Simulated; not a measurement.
# Timings for C2H6ClFSn: HF and r²SCAN

C2H6ClFSn has 11 atoms, and is taken here as neutral and with spin multiplicity 1. A run at the r²SCAN-D4/def2-SVP level (116 basis functions) finished in 1.5 s, on 2 threads of an Intel Xeon Platinum 8375C (Ice Lake).

Neighbour distances include: Sn–Cl 2.66 Å, Sn–F 2.07 Å, Sn–C 2.31 Å, C–Cl 1.81 Å. No bond of normal length joins CH4 and CH2ClFSn, which come within 3.08 Å. Single points, computed with an electronic-structure code. Each one ran with 2 threads of an Intel Xeon Platinum 8375C (Ice Lake).

| Method | Basis | Energy (hartree) | HOMO–LUMO gap (eV) | Wall time | Notes |
| --- | --- | --- | --- | --- | --- |
| r²SCAN-D4 | def2-SVP (116 functions) | −853.85413 | 4.01 | 1.5 s | no search from other starts; core potential |
| HF | STO-3G (57 functions) | −6594.16476 | – | 0.64 s |  |

No cost ratio is given, since the runs differ in settings.

The r²SCAN-D4/def2-SVP run was launched with `dft run input.yaml --threads 2 --pin off --max-ram 4350MiB --events-out events.jsonl --progress --plain --runs-dir runs`.

Each time is the wall time of a single run on a shared host, where other jobs can slow it. The times of the program are those of a development build of December 2026. Unless noted, its times include a search for a lower state from other starts. Results belong to these settings; their convergence is not shown here.
